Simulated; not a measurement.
# How long does CCSD(T) take for GeNOI?

GeNOI (SMILES [O-][N+]#[Ge][I]) has 4 atoms, and is taken here as neutral and with spin multiplicity 1. A run at the CCSD(T)/def2-TZVPP level (160 basis functions) needed 4.4 min, on 2 threads of an AMD EPYC (Zen 3).

Neighbour distances: Ge–I 2.59 Å, Ge–N 1.82 Å, N–O 1.16 Å. Single points, computed with an electronic-structure code. Settings: core potential. Hardware for each run: 2 threads of an AMD EPYC (Zen 3).
- PBE0 (def2-TZVPD, 190 functions; also forces): 24 s; energy −2504.30635 hartree, HOMO–LUMO gap 2.72 eV, dipole 1.63 D
- CCSD(T) (def2-TZVPP, 160 functions; 15 frozen orbitals): 4.4 min; energy −2502.49014 hartree, correlation energy −1.17130 hartree

No cost ratio is given, since the runs differ in settings.

Another geometry was used too. Neighbour distances: Ge–I 2.54 Å, Ge–N 1.73 Å, N–O 1.21 Å. Single point, computed with an electronic-structure code. Settings: def2-SVP (86 functions); no search from other starts; core potential. r²SCAN-D4 took 4.2 s on 2 threads of an AMD EPYC (Zen 3). Result: energy −2504.31386 hartree.

The CCSD(T)/def2-TZVPP run was launched with `dft run input.yaml --threads 2 --pin off --max-ram 4350MiB --events-out events.jsonl --progress --plain --runs-dir runs`.

Each time is the wall time of a single run on a shared host, where other jobs can slow it. The times of the program are those of a development build of December 2026. Unless noted, its times include a search for a lower state from other starts. Results belong to these settings; their convergence is not shown here.
